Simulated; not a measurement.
# Timings for C3H5ClO: LDA, CCSD(T) and more

C3H5ClO (SMILES C=CC(O)Cl) has 10 atoms, and is taken here as neutral and with spin multiplicity 1. A run at the CCSD(T)/def2-TZVPP level (236 basis functions) needed 56 s, on 4 threads of an Intel Xeon at 2.8 GHz. Every run below took under a minute.

Neighbour distances include: C–Cl 1.81 Å, C–O 1.38 Å, C–C 1.32 to 1.50 Å, O–H 0.96 Å. Single points, computed with an electronic-structure code. Hardware for each run: 4 threads of an Intel Xeon at 2.8 GHz.

| Method | Basis | Energy (hartree) | Correlation energy (hartree) | HOMO–LUMO gap (eV) | Dipole (D) | Wall time | Notes |
| --- | --- | --- | --- | --- | --- | --- | --- |
| LDA | def2-TZVPP (236 functions) | −649.69969 | – | 5.27 | – | 0.90 s |  |
| BLYP-D4 | def2-TZVPP (236 functions) | −652.76175 | – | 5.33 | – | 1.4 s |  |
| B97M-V | def2-TZVPP (236 functions) | −652.67612 | – | 5.97 | – | 4.8 s |  |
| r²SCAN-D4 | def2-TZVPP (236 functions) | −652.67853 | – | 5.88 | 2.15 | 2.7 s | also forces |
| HSE06-D4 | def2-TZVPP (236 functions) | −652.42924 | – | 6.90 | – | 2.1 s |  |
| PBE0-D4 | def2-TZVPP (236 functions) | −652.44762 | – | 7.69 | – | 1.8 s |  |
| r²SCAN0-D4 | def2-TZVPP (236 functions) | −652.65106 | – | 8.00 | – | 2.8 s |  |
| PBE-QIDH | def2-TZVPP (236 functions) | −652.32849 | – | – | – | 3.5 s | 9 frozen orbitals |
| MP2 | def2-QZVPP (448 functions) | −651.95258 | −0.99285 | – | – | 13 s | 9 frozen orbitals |
| RPA@PBE | def2-TZVPP (236 functions) | −652.36737 | −1.48338 | – | – | 3.2 s | 9 frozen orbitals |
| CCSD(T) | def2-TZVPP (236 functions) | −651.94192 | −1.00355 | – | – | 56 s | 9 frozen orbitals |

On like hardware and at like settings, PBE-QIDH/def2-TZVPP took about 2.5 times as long as BLYP-D4/def2-TZVPP, RPA@PBE/def2-TZVPP about 2.3 times and CCSD(T)/def2-TZVPP about 40 times. No ratio to BLYP-D4/def2-TZVPP is drawn for r²SCAN-D4/def2-TZVPP or MP2/def2-QZVPP, since the runs differ in settings.

The CCSD(T)/def2-TZVPP run was launched with `dft run in.yaml --threads 4 --pin off --events-out ev --progress --plain --max-ram 10444MiB`.

Each time is the wall time of a single run on a shared host, where other jobs can slow it. The program was a development build of December 2026, and later builds may differ in speed. Unless noted, its times include a search for a lower state from other starts. The results hold for the settings shown, and need not be converged.
